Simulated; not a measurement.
# How long does r²SCAN take for CH2NSn?

CH2NSn has 5 atoms, and is taken here as neutral and with spin multiplicity 2. A run at the r²SCAN-D4/def2-SVP level (64 basis functions) finished in 3.0 s, on 1 thread of an Intel Xeon Platinum 8259CL (Cascade Lake). Every run below took under ten seconds.

Neighbour distances include: Sn–N 2.57 Å, Sn–C 2.31 Å, C–N 1.23 Å, Sn–H 1.84 Å. Single points, computed with an electronic-structure code. Settings: unrestricted. Hardware for each run: 1 thread of an Intel Xeon Platinum 8259CL (Cascade Lake).
- r²SCAN-D4 (def2-SVP, 64 functions; no search from other starts; core potential): 3.0 s; energy −308.20675 hartree
- HF (STO-3G, 39 functions): 2.2 s; energy −6055.44264 hartree

No ratio is drawn from the two times, since the runs differ in settings.

The r²SCAN-D4/def2-SVP run was launched with `dft run input.yaml --threads 1 --pin off --max-ram 2610MiB --events-out events.jsonl --progress --plain --runs-dir runs`.

Each time is the wall time of a single run on a host shared with other jobs, which makes it rough. The program was a development build of December 2026, and later builds may differ in speed. Unless noted, its times include a search for a lower state from other starts. Results belong to these settings; their convergence is not shown here.
